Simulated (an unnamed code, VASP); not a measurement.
# What PBE and G₀W₀@PBE cost for Al2SbP

The system is a crystal of composition Al2SbP. A run at the G₀W₀@PBE level (4 atoms, 4×4×2 k mesh) took 11 min in the unnamed code, on 2 threads of an Arm Neoverse V1.

Cell: 4 atoms, space group P-4m2, edges of 4.114, 4.114 and 5.833 Å, angles of 90°, 24.68 Å³ per atom. Single points, run with the unnamed code. Settings: no spin polarisation.

| Method | Basis | k mesh | Gap (eV) | Pressure (GPa) | Largest force (eV/Å) | Wall time | Hardware | Notes |
| --- | --- | --- | --- | --- | --- | --- | --- | --- |
| PBE | PAW, 420 eV | 4×4×4 | 0.65 | 1.4 | 0.058 | 1.6 s | 4 threads, Arm Neoverse N1 | also forces and stress |
| r²SCAN | PAW, 500 eV | 6×6×4 | 0.97 | 0.0 | 0.000 | 7.6 s | 2 threads, Arm Neoverse V2 | also forces, stress and bands on a path |
| HSE06 | PAW, 420 eV | 4×4×2 | 1.26 | −0.1 | 0.018 | 20 s | 4 threads, Arm Neoverse N1 | also forces and stress |
| HSE06 | PAW, 420 eV | 4×4×4 | 1.26 | −0.1 | 0.013 | 38 s | 4 threads, Arm Neoverse V1 | also forces, stress and bands on a path |
| HSE06 | PAW, 420 eV | 4×4×4 | 1.26 | −0.1 | 0.013 | 64 s | 1 × NVIDIA H100 + 2 threads, AMD EPYC 7R13 (Zen 3) | also forces, stress and bands on a path |
| G₀W₀@HSE06 | PAW, 420 eV | 4×4×2 | 1.54 | – | – | 5.4 min | 2 threads, Arm Neoverse V1 | 371 empty bands; screening to 140 eV; contour deformation |
| G₀W₀@LDA | PAW, 420 eV | 4×4×2 | 1.14 | – | – | 2.9 min | 2 threads, Arm Neoverse V1 | 371 empty bands; screening to 140 eV; contour deformation |
| G₀W₀@PBE | PAW, 420 eV | 4×4×2 | 1.31 | – | – | 11 min | 2 threads, Arm Neoverse V1 | 682 empty bands; screening to 210 eV; contour deformation |

No ratio to PBE is drawn for the higher levels, since the runs differ in hardware or settings. The gap is 0.61 eV wider with HSE06 (CPU, 4×4×4 mesh) than with PBE. The 1.54 eV of G₀W₀@HSE06 is a quasiparticle gap; its starting point has 1.26 eV.

The cell is the same as above. Single points, run with VASP 6.6.1. Settings: no spin polarisation.

| Method | Basis | k mesh | Gap (eV) | Pressure (GPa) | Largest force (eV/Å) | Hardware | Notes |
| --- | --- | --- | --- | --- | --- | --- | --- |
| PBE | PAW (Al, P, Sb), 520 eV | 6×6×4 | 0.64 | 1.4 | 0.102 | 1 MPI rank, Intel Xeon Platinum 8259CL (Cascade Lake) | also forces and stress |
| r²SCAN | PAW (Al, P, Sb), 520 eV | 6×6×4 | 0.96 | 0.0 | 0.051 | 1 MPI rank, Intel Xeon Platinum 8259CL (Cascade Lake) | also forces and stress |
| HSE06 | PAW (Al, P, Sb), 520 eV | 4×4×4 | 1.29 | −0.5 | 0.051 | 1 MPI rank, AMD EPYC (Zen 5) | also forces, stress and fields on a grid |
| G₀W₀@PBE | PAW (Al_GW, P_GW, Sb_d_GW), 500 eV | 6×6×4 | 1.19 | – | – | 1 MPI rank, AMD EPYC (Zen 5) | 173 bands; screening to 80 eV; PRECFOCK = Fast |

From PBE to r²SCAN the gap goes from 0.64 to 0.96 eV. The 1.19 eV of G₀W₀@PBE is a quasiparticle gap; its starting point has 0.65 eV.

Starting cell: 8 atoms, space group P-4m2, edges of 4.150, 4.150 and 11.679 Å, angles of 90°, 25.14 Å³ per atom. Relaxation of cell and atoms, run with VASP 6.6.1. Settings: plane waves to 550 eV with PAW (Al, P, Sb); a 6×6×2 k mesh; no spin polarisation; r²SCAN with 1 MPI rank on an AMD EPYC (Zen 5). Result: relaxed volume 24.67 Å³/atom, gap 1.23 eV.

The G₀W₀@PBE (unnamed code) run was launched with `dft run input.yaml --threads 2 --pin off --max-ram 3686MiB --backend cpu --events-out ev --progress --plain --runs-dir out`.

Times are wall-clock times, each measured once on a host shared with other jobs, which makes it rough. Other jobs may have used the GPU too. The unnamed code was a development build of December 2026, and later builds may differ in speed. Gaps are read on the k mesh, which can miss the band edges. The results hold for the settings shown, and need not be converged.
